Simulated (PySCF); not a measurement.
# C5H14Si3: results and run times by method

C5H14Si3 (SMILES C=CC(=C)C[SiH2][SiH2][SiH3]) has 22 atoms, and is taken here as neutral and with spin multiplicity 1. An NMR calculation at the B3LYP/pcSseg-1 level (227 basis functions) finished in 88 s in PySCF, on 1 thread of an Arm Neoverse N1. Every run below took under five minutes.

Neighbour distances include: Si–Si 2.34 to 2.35 Å, Si–C 1.91 Å, C–C 1.34 to 1.50 Å, Si–H 1.49 to 1.50 Å. NMR calculations, run with PySCF 2.14.0 (with in-house routines). Settings: pcSseg-1 (227 functions); density fitting. Hardware for each run: 1 thread of an Arm Neoverse N1.

| Method | Mean C shielding (ppm) | Mean H shielding (ppm) | HOMO–LUMO gap (eV) | Wall time | Notes |
| --- | --- | --- | --- | --- | --- |
| B3LYP | 66.1 | 27.39 | 5.36 | 88 s |  |
| PBE0 | 71.5 | 27.13 | 5.75 | 91 s | continuum solvent, tetrahydrofuran |

No ratio is drawn from the two times, since the runs differ in settings.

Times are wall-clock times, each measured once on a host shared with other jobs, which makes it rough. The results hold for the settings shown, and need not be converged.
